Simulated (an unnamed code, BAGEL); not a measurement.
# C4H2O3 at 2 levels of theory: results, times and hardware

C4H2O3 has 9 atoms, and is taken here with a charge of +1 and with spin multiplicity 2. A run at the ωB97M-V/def2-SVP level (108 basis functions) needed 61 s in the unnamed code, on 1 thread of an Arm Neoverse V2. Every run below took under five minutes.

Neighbour distances: C–O 1.19 to 1.38 Å, C–C 1.33 to 1.48 Å, C–H 1.08 Å. Single point, run with the unnamed code. Settings: def2-SVP (108 functions); unrestricted. ωB97M-V took 61 s on 1 thread of an Arm Neoverse V2. Result: energy −378.48649 hartree.

The geometry is the same as above. Single point, computed with BAGEL 1.2.2. Settings: aug-pcseg-2 (368 functions); restricted open-shell; density fitting with tzvpp-jkfit. HF took 24 s on 1 thread of an Intel Xeon at 2.3 GHz. Result: energy −376.95935 hartree.

The ωB97M-V/def2-SVP run was launched with `dft run run.yaml --threads 1 --pin off --max-ram 3480MiB --events-out events.jsonl --progress --plain --runs-dir runs`.

Each time is the wall time of a single run on a host shared with other jobs, which makes it rough. The unnamed code was a development build of December 2026, and later builds may differ in speed. Unless noted, its times include a search for a lower state from other starts. The results hold for the settings shown, and need not be converged.
